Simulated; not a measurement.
WO4 at 7 levels of theory: results, times and hardware

WO4 has 5 atoms, and is taken here as neutral and with spin multiplicity 1. A run at the PBE0-D4/def2-SVPD level (127 basis functions) needed 4.7 s, on 4 threads of an Arm Neoverse V2.

Neighbour distances: W–O 1.78 Å. Single points, computed with an electronic-structure code. Settings: core potential. Each one ran with 4 threads of an Arm Neoverse V2.

Method     Basis                      Energy (hartree)  Wall time  Notes
LDA        def2-TZVPPD                −365.93109        9.4 s
PBE-D4     def2-TZVPPD                −367.90748        16 s
r²SCAN-D4  def2-TZVPPD                −368.03108        28 s
B3LYP-D4   def2-TZVPPD                −368.13167        14 s
PBE0-D4    def2-SVPD (127 functions)  −367.38185        4.7 s
ωB97M-V    def2-TZVPPD                −367.89417        42 s
B2PLYP     def2-TZVPPD                −367.86922        21 s       4 frozen orbitals

On like hardware and at like settings, r²SCAN-D4/def2-TZVPPD took about 1.8 times as long as PBE-D4/def2-TZVPPD, ωB97M-V/def2-TZVPPD about 2.7 times and B2PLYP/def2-TZVPPD about 1.4 times. No ratio to PBE-D4/def2-TZVPPD is drawn for PBE0-D4/def2-SVPD, since the runs differ in settings.

The PBE0-D4/def2-SVPD run was launched with:
    dft run input.yaml --threads 4 --pin off --max-ram 10240MiB --backend cpu --events-out ev --progress --plain --runs-dir out

Times are wall-clock times, each measured once on a shared host, where other jobs can slow it. The program was a development build of December 2026, and later builds may differ in speed. Unless noted, its times include a search for a lower state from other starts. The results hold for the settings shown, and need not be converged.
